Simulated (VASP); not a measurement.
# What PBE and r²SCAN cost for Ta5

The system is a slab of composition Ta5. A run at the r²SCAN level (5 atoms, 6×6×1 k mesh) finished in 9.5 min in VASP, with 1 MPI rank on an Intel Xeon Platinum 8259CL (Cascade Lake).

Cell: 5 atoms, edges of 2.860, 2.860 and 24.341 Å, angles of 90°, 90° and 109.5°. Single points with forces, run with VASP 6.6.1. Settings: no spin polarisation.

| Method | Basis | k mesh | Gap (eV) | Largest force (eV/Å) | Wall time | Hardware | Notes |
| --- | --- | --- | --- | --- | --- | --- | --- |
| PBE | PAW (Ta_pv), 400 eV | 10×10×1 | none | 0.514 | 3.5 min | 1 MPI rank, Intel Xeon | also stress |
| r²SCAN | PAW (Ta_pv), 440 eV | 6×6×1 | none | 0.553 | 9.5 min | 1 MPI rank, Intel Xeon Platinum 8259CL (Cascade Lake) |  |

No cost ratio is given, since the runs differ in hardware and settings. The forces show that the atoms are well away from equilibrium.

Another structure of this composition, at the start: 5 atoms, edges of 4.674, 4.674 and 19.817 Å, angles of 90°, 90° and 120°. Relaxation of the atoms, run with VASP 6.6.1. Settings: plane waves to 520 eV with PAW (Ta_pv); an 8×8×1 k mesh; no spin polarisation. r²SCAN took 64 min with 1 MPI rank on an AMD EPYC (Zen 5). Result: no gap.

The time of r²SCAN includes a first step with PBE, which took 2.1 min.

The r²SCAN (single point) run was launched with `mpirun -np 1 vasp_std > vasp.out`.

Times are wall-clock times, each measured once on a host shared with other jobs, which makes it rough. The results hold for the settings shown, and need not be converged.
